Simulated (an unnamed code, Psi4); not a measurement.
Timings for C2H3BeN: PBE, CCSD(T) and more

C2H3BeN has 7 atoms, and is taken here as neutral and with spin multiplicity 1. A run at the CCSD(T)/def2-TZVPP level (154 basis functions) finished in 10 s in the unnamed code, on 4 threads of an Arm Neoverse V1, building on an earlier run.

Neighbour distances: C–N 1.16 Å, Be–C 1.66 to 1.67 Å, C–H 1.10 Å. Single points, computed with the unnamed code. Settings: no search from other starts. Hardware for each run: 4 threads of an Arm Neoverse V1.

Method     Basis                       Energy (hartree)  Correlation energy (hartree)  HOMO–LUMO gap (eV)  Wall time  Notes
PBE-D4     def2-TZVP (130 functions)   −147.36648        –                             5.56                0.60 s     started from an earlier run
revPBE-D4  def2-TZVP (130 functions)   −147.53952        –                             5.62                0.60 s     started from an earlier run
r²SCAN-D4  def2-TZVP (130 functions)   −147.47798        –                             6.17                1.2 s      started from an earlier run
HF         6-31G (42 functions)        −146.52870        –                             14.67               0.15 s
B3LYP-D4   def2-TZVP (130 functions)   −147.58916        –                             7.40                0.75 s     started from an earlier run
HSE06-D4   def2-TZVP (130 functions)   −147.37002        –                             7.11                0.80 s     started from an earlier run
PBE0-D4    def2-TZVP (130 functions)   −147.37895        –                             7.89                0.70 s     started from an earlier run
MP2        def2-TZVP (130 functions)   −147.20885        −0.57067                      –                   0.45 s     3 frozen orbitals; started from an earlier run
RPA@PBE    def2-TZVP (130 functions)   −147.54038        −0.93107                      –                   1.1 s      3 frozen orbitals; started from an earlier run
CCSD(T)    def2-TZVPP (154 functions)  −147.26759        −0.62822                      –                   10 s       3 frozen orbitals; started from an earlier run

No ratio to PBE-D4/def2-TZVP is drawn for the higher levels, because of different settings or a start from an earlier run.

Another geometry was used too. Neighbour distances: C–N 1.15 Å, Be–C 1.69 to 1.71 Å, C–H 1.09 Å. Single points, run with Psi4 1.11.

Method      Basis                           Energy (hartree)  Correlation energy (hartree)  HOMO–LUMO gap (eV)  Dipole (D)  Notes
B3PW91      cc-pVTZ-F12 (266 functions)     −147.51735        –                             7.49                3.46        density fitting
DSD-PBEP86  def2-SVPD (96 functions)        −147.08477        –                             –                   –           3 frozen orbitals; density fitting for correlation
MP2         aug-cc-pVDZ-DK (119 functions)  −147.13843        −0.47225                      –                   –           4 frozen orbitals; DKH2; density fitting; density fitting for correlation

No ratio to B3PW91/cc-pVTZ-F12 is drawn for DSD-PBEP86/def2-SVPD or MP2/aug-cc-pVDZ-DK, since the runs differ in hardware and settings.

The CCSD(T)/def2-TZVPP run was launched with:
    dft run in.yaml --threads 4 --pin off --events-out ev --progress --plain --max-ram 3916MiB

Each time is the wall time of a single run on a shared host, where other jobs can slow it. The times of the unnamed code are those of a development build of December 2026. Results belong to these settings; their convergence is not shown here.
